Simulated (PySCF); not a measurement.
# What B97-D and PBE0 cost for C6H3FNO

C6H3FNO (SMILES N#Cc1ccc[o+]c1F) has 12 atoms, and is taken here with a charge of +1 and with spin multiplicity 1. An NMR calculation at the PBE0/pcSseg-1 level (168 basis functions) finished in 19 s in PySCF, on 1 thread of an Arm Neoverse V2. Every run below took under a minute.

Neighbour distances include: C–F 1.30 Å, C–O 1.30 to 1.32 Å, C–N 1.14 Å, C–C 1.38 to 1.43 Å. NMR calculations, run with PySCF 2.14.0 (with in-house routines). Settings: density fitting. Each one ran with 1 thread of an Arm Neoverse V2.

| Method | Basis | Mean C shielding (ppm) | Mean H shielding (ppm) | HOMO–LUMO gap (eV) | Wall time | Notes |
| --- | --- | --- | --- | --- | --- | --- |
| B97-D | cc-pVDZ (141 functions) | 61.3 | 23.07 | 3.25 | 22 s |  |
| PBE0 | pcSseg-1 (168 functions) | 40.3 | 22.43 | 5.13 | 19 s | also field gradients |

No ratio is drawn from the two times, since the runs differ in settings.

Each time is the wall time of a single run on a host shared with other jobs, which makes it rough. The results hold for the settings shown, and need not be converged.
